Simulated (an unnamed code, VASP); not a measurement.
# The cost of calculations on InSbH6

The system is a crystal of composition InSbH6. A relaxation of cell and atoms at the r²SCAN+rVV10 level (8 atoms, 8×8×4 k mesh) needed 40 min in VASP, with 1 MPI rank on an Intel Xeon.

Starting cell: 8 atoms, space group P4/mmm, edges of 3.303, 3.303 and 6.555 Å, angles of 90°, 8.94 Å³ per atom. Relaxation of cell and atoms, run with VASP 6.6.1. Settings: plane waves to 550 eV with PAW (H, In_d, Sb); an 8×8×4 k mesh; no spin polarisation. r²SCAN+rVV10 took 40 min with 1 MPI rank on an Intel Xeon. Result: relaxed volume 8.76 Å³/atom, no gap.

The time of r²SCAN+rVV10 includes a first relaxation with PBE, which took 2.2 min.

Starting cell: 8 atoms, space group P4/mmm, edges of 3.836, 3.836 and 7.657 Å, angles of 90°, 14.08 Å³ per atom. Relaxation of cell and atoms, computed with the unnamed code. Settings: plane waves to 420 eV with PAW; a 6×6×4 k mesh; no spin polarisation; PBEsol. Result: relaxed volume 8.94 Å³/atom, no gap.

Each step of the r²SCAN+rVV10 run was launched with `mpirun -np 1 vasp_std > vasp.out`.

Times are wall-clock times, each measured once on a shared host, where other jobs can slow it. Results belong to these settings; their convergence is not shown here.
